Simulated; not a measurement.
# What PBE and RPA@PBE cost for Zn5Te5

Zn5Te5 has 10 atoms, and is taken here as neutral and with spin multiplicity 1. A run at the RPA@PBE/def2-SVP level (285 basis functions) finished in 34 s, on 4 threads of an Arm Neoverse V2, building on an earlier run. Every run below took under a minute.

Neighbour distances: Zn–Te 2.46 to 2.47 Å, Zn–Zn 2.96 to 3.05 Å. Single points, computed with an electronic-structure code. Settings: def2-SVP (285 functions); no search from other starts; core potential; started from an earlier run. Each one ran with 4 threads of an Arm Neoverse V2.

| Method | Energy (hartree) | Correlation energy (hartree) | HOMO–LUMO gap (eV) | Dipole (D) | Wall time | Notes |
| --- | --- | --- | --- | --- | --- | --- |
| PBE-D4 | −10234.83461 | – | 2.88 | – | 9.0 s |  |
| r²SCAN-D4 | −10236.69001 | – | 3.25 | 0.54 | 27 s | also forces |
| PBE0-D4 | −10235.07026 | – | 4.44 | – | 26 s |  |
| MP2 | −10225.27253 | −2.06343 | – | – | 33 s | 65 frozen orbitals |
| RPA@PBE | −10225.78677 | −2.72738 | – | – | 34 s | 65 frozen orbitals |

No ratio to PBE-D4 is drawn for the higher levels, because of different settings or a start from an earlier run.

The RPA@PBE run was launched with `dft run in.yaml --threads 4 --pin off --events-out ev --progress --plain --max-ram 6963MiB`.

Times are wall-clock times, each measured once on a shared host, where other jobs can slow it. The times of the program are those of a development build of December 2026. Results belong to these settings; their convergence is not shown here.
